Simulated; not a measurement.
C5H8FNO at 3 levels of theory: results, times and hardware

C5H8FNO (SMILES C=C(F)CC(=O)NC) has 16 atoms, and is taken here as neutral and with spin multiplicity 1. A run at the CCSD(T)/def2-SVP level (152 basis functions) took 2.6 min, on 2 threads of an Intel Xeon at 2.5 GHz (Skylake/Cascade Lake). Every run below took under five minutes.

Neighbour distances include: C–F 1.36 Å, C–O 1.22 Å, C–N 1.36 to 1.45 Å, C–C 1.33 to 1.54 Å. Single points, run with an electronic-structure code. Hardware for each run: 2 threads of an Intel Xeon at 2.5 GHz (Skylake/Cascade Lake).

Method   Basis                       Energy (hartree)  Correlation energy (hartree)  Wall time  Notes
MP2      def2-TZVPP (360 functions)  −424.41313        −1.50253                      49 s       8 frozen orbitals
CCSD(T)  def2-SVP (152 functions)    −423.72020        −1.30168                      2.6 min    8 frozen orbitals

No ratio is drawn from the two times, since the runs differ in settings.

Another geometry was used too. Neighbour distances include: C–F 1.36 Å, C–O 1.21 Å, C–N 1.35 to 1.44 Å, C–C 1.32 to 1.54 Å. Single point, run with an electronic-structure code. Settings: def2-SVP (152 functions); no search from other starts. r²SCAN-D4 took 6.0 s on 2 threads of an Intel Xeon at 2.5 GHz (Skylake/Cascade Lake). Result: energy −424.61571 hartree, HOMO–LUMO gap 5.24 eV.

The CCSD(T)/def2-SVP run was launched with:
    dft run input.yaml --threads 2 --pin off --max-ram 5220MiB --events-out events.jsonl --progress --plain --runs-dir runs

Each time is the wall time of a single run on a host shared with other jobs, which makes it rough. The program was a development build of December 2026, and later builds may differ in speed. Unless noted, its times include a search for a lower state from other starts. The results hold for the settings shown, and need not be converged.
